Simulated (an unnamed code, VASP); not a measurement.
GaAs at 8 levels of theory: results, times and hardware

The system is a crystal of composition GaAs. A relaxation of cell and atoms at the HSE06 level (2 atoms, 5×5×5 k mesh) took 2.0 min in the unnamed code, on one NVIDIA H100 GPU and 2 threads of an AMD EPYC 7R13 (Zen 3).

Starting cell: 2 atoms, space group Imm2, edges of 3.908 Å, angles of 101.3°, 95.3° and 135.3°, 19.37 Å³ per atom. Relaxations of cell and atoms, run with the unnamed code. Settings: no spin polarisation.

Method   Basis        k mesh    Relaxed volume (Å³/atom)  Gap (eV)  Wall time  Hardware                                                Notes
PBE-D4   PAW, 420 eV  10×10×10  18.28                     none      56 s       2 threads, Intel Xeon Platinum 8488C (Sapphire Rapids)
RPBE-D4  PAW, 420 eV  10×10×10  17.81                     none      57 s       2 threads, Intel Xeon Platinum 8488C (Sapphire Rapids)
r²SCAN   PAW, 500 eV  16×16×16  18.68                     none      4.0 min    1 thread, AMD EPYC 9R45 (Zen 5)
HF       PAW, 420 eV  5×5×5     23.84                     6.95      27 min     2 threads, Arm Neoverse V1
HSE06    PAW, 420 eV  5×5×5     18.81                     none      2.0 min    1 × NVIDIA H100 + 2 threads, AMD EPYC 7R13 (Zen 3)      also fields on a grid
PBE0     PAW, 420 eV  5×5×5     18.50                     none      2.3 min    1 × NVIDIA H100 + 2 threads, AMD EPYC 7R13 (Zen 3)

No ratio to PBE-D4 is drawn for r²SCAN, HSE06 or PBE0, since the runs differ in hardware and settings.

The cell is the same as at the start above. Single points with forces and stress, computed with VASP 6.6.1. Settings: no spin polarisation.

Method   Basis                   k mesh    Gap (eV)  Pressure (GPa)  Largest force (eV/Å)  Hardware                                         Notes
PBE      PAW (As, Ga_d), 520 eV  8×8×8     none      −0.1            0.000                 1 MPI rank, Intel Xeon 6975P-C (Granite Rapids)
r²SCAN   PAW (As, Ga_d), 900 eV  13×13×13  none      −2.5            0.057                 1 MPI rank, Intel Xeon 6975P-C (Granite Rapids)
r²SCAN0  PAW (As, Ga_d), 440 eV  5×5×5     none      −4.9            0.034                 1 MPI rank, AMD EPYC 7R13 (Zen 3)                also fields on a grid

Each step of the r²SCAN0 run was launched with:
    mpirun -np 1 vasp_std > vasp.out

Each time is the wall time of a single run on a host shared with other jobs, which makes it rough. Other jobs may have used the GPU too. The times of the unnamed code are those of a development build of December 2026. Gaps are read on the k mesh, which can miss the band edges. The 5×5×5 mesh is coarse, and a denser one would cost more. Results belong to these settings; their convergence is not shown here.
